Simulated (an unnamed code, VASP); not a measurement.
# NbTe at 6 levels of theory: results, times and hardware

The system is a crystal of composition NbTe. A run at the HSE06 level (2 atoms, 5×5×5 k mesh) took 5.3 min in the unnamed code, on 2 threads of an AMD EPYC (Zen 3).

Cell: 2 atoms, space group Pm-3m, edges of 3.426 Å, angles of 90°, 20.10 Å³ per atom. Single points with forces and stress, run with the unnamed code.

| Method | Basis | k mesh | Gap (eV) | Pressure (GPa) | Wall time | Hardware | Notes |
| --- | --- | --- | --- | --- | --- | --- | --- |
| PBE | all-electron LAPW | 5×5×5 | none | 0.0 | 3.8 s | 1 thread, Arm Neoverse V1 | no spin polarisation |
| r²SCAN+SOC | fully relativistic PAW, 500 eV | 6×6×6 | none | −0.4 | 27 s | 2 threads, Intel Xeon at 2.7 GHz | noncollinear spin; also bands on a path and band characters |
| HF | PAW, 420 eV | 4×4×4 | none | 10.4 | 24 s | 2 threads, AMD EPYC 7R32 (Zen 2) | no spin polarisation; also fields on a grid |
| HSE06 | PAW, 420 eV | 5×5×5 | none | −4.5 | 5.3 min | 2 threads, AMD EPYC (Zen 3) | no spin polarisation; also bands on a path and fields on a grid |
| PBE0 | PAW, 420 eV | 5×5×5 | none | −4.9 | 31 s | 2 threads, Intel Xeon at 2.7 GHz | no spin polarisation; also fields on a grid |

No ratio to PBE is drawn for r²SCAN+SOC, HSE06 or PBE0, since the runs differ in hardware and settings.

The starting cell is the same as above. Relaxations of cell and atoms, computed with VASP 6.6.1. Settings: no spin polarisation.

| Method | Basis | k mesh | Relaxed volume (Å³/atom) | Gap (eV) |
| --- | --- | --- | --- | --- |
| PBE-D4 | PAW (Nb_sv, Te), 600 eV | 8×8×8 | 19.50 | none |
| HF | PAW (Nb_sv, Te), 500 eV | 4×4×4 | 20.16 | none |
| PBE0 | PAW (Nb_sv, Te), 500 eV | 4×4×4 | 19.31 | none |

The HSE06 run was launched with `dft run input.yaml --threads 2 --pin off --max-ram 5632MiB --backend cpu --events-out ev --progress --plain --runs-dir out`.

Each time is the wall time of a single run on a host shared with other jobs, which makes it rough. The unnamed code was a development build of December 2026, and later builds may differ in speed. With spin, its times can include a search for a lower state. The 4×4×4 mesh is coarse, and a denser one would cost more. The results hold for the settings shown, and need not be converged.
